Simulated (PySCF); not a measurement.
# C6H10Si2 at 2 levels of theory: results, times and hardware

C6H10Si2 (SMILES [SiH3]c1ccc([SiH3])cc1) has 18 atoms, and is taken here as neutral and with spin multiplicity 1. An NMR calculation at the PBE0/pcSseg-1 level (200 basis functions) took 60 s in PySCF, on 1 thread of an Arm Neoverse N1. Every run below took under five minutes.

Neighbour distances: Si–C 1.89 Å, C–C 1.38 to 1.39 Å, Si–H 1.46 to 1.47 Å, C–H 1.08 Å. NMR calculations, run with PySCF 2.14.0 (with in-house routines). Settings: density fitting. Each one ran with 1 thread of an Arm Neoverse N1.

| Method | Basis | Mean C shielding (ppm) | Mean H shielding (ppm) | HOMO–LUMO gap (eV) | Wall time | Notes |
| --- | --- | --- | --- | --- | --- | --- |
| LC-ωPBE | 6-31++G** (212 functions) | 68.1 | 25.92 | 10.92 | 64 s | continuum solvent, chloroform |
| PBE0 | pcSseg-1 (200 functions) | 47.6 | 25.85 | 6.50 | 60 s | also field gradients and fields on a grid |

No ratio is drawn from the two times, since the runs differ in settings.

Times are wall-clock times, each measured once on a shared host, where other jobs can slow it. Results belong to these settings; their convergence is not shown here.
